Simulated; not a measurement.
# The cost of calculations on Ge2F5

Ge2F5 has 7 atoms, and is taken here with a charge of −1 and with spin multiplicity 3, which need not be its ground state. A run at the PBE0-D4/def2-TZVPD level (308 basis functions) needed 29 s, on 4 threads of an Arm Neoverse V1. Every run below took under a minute.

Neighbour distances: Ge–F 1.81 to 2.01 Å. Single points, run with an electronic-structure code. Settings: def2-TZVPD (308 functions); unrestricted; no search from other starts. Hardware for each run: 4 threads of an Arm Neoverse V1.

| Method | Energy (hartree) | Wall time | Notes |
| --- | --- | --- | --- |
| PBE-D4 | −4652.55315 | 24 s | started from an earlier run |
| r²SCAN-D4 | −4653.40969 | 27 s | started from an earlier run |
| PBE0-D4 | −4652.62465 | 29 s |  |

No ratio to PBE-D4 is drawn for r²SCAN-D4 or PBE0-D4, because of different settings or a start from an earlier run. The highest filled level lies above zero in at least one run, where the extra charge is then held only by the finite basis.

The PBE0-D4 run was launched with `dft run in.yaml --threads 4 --pin off --events-out ev --progress --plain --max-ram 4787MiB`.

Times are wall-clock times, each measured once on a host shared with other jobs, which makes it rough. The times of the program are those of a development build of December 2026. Results belong to these settings; their convergence is not shown here.
